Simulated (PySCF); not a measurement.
# How long does M06-L take for C4H12Au2O?

C4H12Au2O has 19 atoms, and is taken here as neutral and with spin multiplicity 1. A run at the M06-L level (194 basis functions) finished in 36 s in PySCF, on 4 threads of an Arm Neoverse V1, building on an earlier run.

Neighbour distances: Au–O 1.92 to 1.94 Å, Au–C 2.05 to 2.11 Å, C–H 1.10 to 1.11 Å. Single points with forces, run with PySCF 2.14.0. Settings: Au def2-SVP with ECP60, O def2-SVP, C def2-SVP, H def2-SVP (194 functions); density fitting; started from an earlier run. Each run used 4 threads of an Arm Neoverse V1.

| Method | Energy (hartree) | HOMO–LUMO gap (eV) | Dipole (D) | Wall time |
| --- | --- | --- | --- | --- |
| BP86 | −506.29769 | 0.46 | 2.98 | 26 s |
| revPBE | −506.10073 | 0.54 | 2.86 | 31 s |
| M06-L | −506.11886 | 0.86 | 2.69 | 36 s |
| HF | −502.43658 | 8.02 | 2.64 | 9.1 s |

No ratio to BP86 is drawn for M06-L, because of a start from an earlier run.

The M06-L run was launched with `OMP_NUM_THREADS=4 python run.py`.

Each time is the wall time of a single run on a shared host, where other jobs can slow it. The results hold for the settings shown, and need not be converged.
